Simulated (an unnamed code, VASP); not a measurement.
MoCl6: results and run times by method

The system is a crystal of composition MoCl6. A relaxation of cell and atoms at the r²SCAN+rVV10 level (7 atoms, 6×6×8 k mesh) finished in 89 s in the unnamed code, on 2 threads of an AMD EPYC 7R13 (Zen 3).

Starting cell: 7 atoms, space group P6/mmm, edges of 8.336, 8.336 and 3.016 Å, angles of 90°, 90° and 120°, 25.94 Å³ per atom. Relaxation of cell and atoms, computed with the unnamed code. Further output: fields on a grid. Settings: plane waves to 500 eV with PAW; a 6×6×8 k mesh; no spin polarisation. r²SCAN+rVV10 took 89 s on 2 threads of an AMD EPYC 7R13 (Zen 3). Result: relaxed volume 25.61 Å³/atom, no gap.

The cell is the same as at the start above. Single point with forces and stress, computed with VASP 6.6.1. Settings: plane waves to 500 eV with PAW (Cl, Mo_sv); a 6×6×6 k mesh; no spin polarisation; PBEsol. Result: no gap, pressure 0.0 GPa.

The r²SCAN+rVV10 run was launched with:
    dft run input.yaml --threads 2 --pin off --max-ram 29491MiB --backend cpu --events-out ev --progress --plain --runs-dir out

Times are wall-clock times, each measured once on a shared host, where other jobs can slow it. The times of the unnamed code are those of a development build of December 2026. Results belong to these settings; their convergence is not shown here.
